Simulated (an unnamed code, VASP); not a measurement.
# BeCu2SnTe4: results and run times by method

The system is a crystal of composition BeCu2SnTe4. A relaxation of cell and atoms at the r²SCAN+rVV10 level (8 atoms, 6×6×6 k mesh) needed 87 s in the unnamed code, on 4 threads of an AMD EPYC 9B14 (Zen 4).

Starting cell: 8 atoms, space group I-4, edges of 7.273 Å, angles of 131.6°, 131.6° and 70.9°, 26.36 Å³ per atom. Relaxation of cell and atoms, run with the unnamed code. Settings: plane waves to 500 eV with PAW; a 6×6×6 k mesh; no spin polarisation. r²SCAN+rVV10 took 87 s on 4 threads of an AMD EPYC 9B14 (Zen 4). Result: relaxed volume 26.65 Å³/atom, gap 0.25 eV.

The cell is the same as at the start above. Single point with forces, stress and fields on a grid, computed with VASP 6.6.1. Settings: plane waves to 600 eV with PAW (Be, Cu, Sn_d, Te); a 6×6×6 k mesh; no spin polarisation; PBEsol. Result: no gap, pressure 0.1 GPa, largest force 0.007 eV/Å.

The r²SCAN+rVV10 run was launched with `dft run input.yaml --threads 4 --pin off --max-ram 4608MiB --backend cpu --events-out ev --progress --plain --runs-dir out`.

Times are wall-clock times, each measured once on a shared host, where other jobs can slow it. The unnamed code was a development build of December 2026, and later builds may differ in speed. Gaps are read on the k mesh, which can miss the band edges. The results hold for the settings shown, and need not be converged.
